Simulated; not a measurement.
The cost of calculations on ZnPH3Cl2

ZnPH3Cl2 has 7 atoms, and is taken here as neutral and with spin multiplicity 1. A geometry optimisation at the PBE0/def2-SVP level (100 basis functions) finished in 29 s, on 2 threads of an Intel Xeon 6975P-C (Granite Rapids).

Neighbour distances at the start: Zn–Cl 2.12 Å, Zn–P 2.29 Å, Cl–H 1.34 Å, P–H 1.43 Å. No bond of normal length joins ZnPH2Cl and HCl, which come within 2.62 Å. Geometry optimisation, computed with an electronic-structure code. Settings: def2-SVP (100 functions). PBE0 took 29 s on 2 threads of an Intel Xeon 6975P-C (Granite Rapids). Result: energy −3041.68541 hartree, dipole 2.73 D.

Neighbour distances at the start: Zn–Cl 2.12 Å, Zn–P 2.29 Å, Cl–H 1.34 Å, P–H 1.45 Å. No bond of normal length joins ZnPH2Cl and HCl, which come within 1.72 Å. Geometry optimisation, computed with an electronic-structure code. Settings: def2-SVP (100 functions). PBE took 54 s on 2 threads of an Arm Neoverse V1. Result: energy −3041.54472 hartree, dipole 2.62 D.

The PBE0 run was launched with:
    dft run input.yaml --threads 2 --pin off --max-ram 3072MiB --backend cpu --events-out ev --progress --plain --runs-dir out

Times are wall-clock times, each measured once on a host shared with other jobs, which makes it rough. The program was a development build of December 2026, and later builds may differ in speed. Unless noted, its times include a search for a lower state from other starts. Results belong to these settings; their convergence is not shown here.
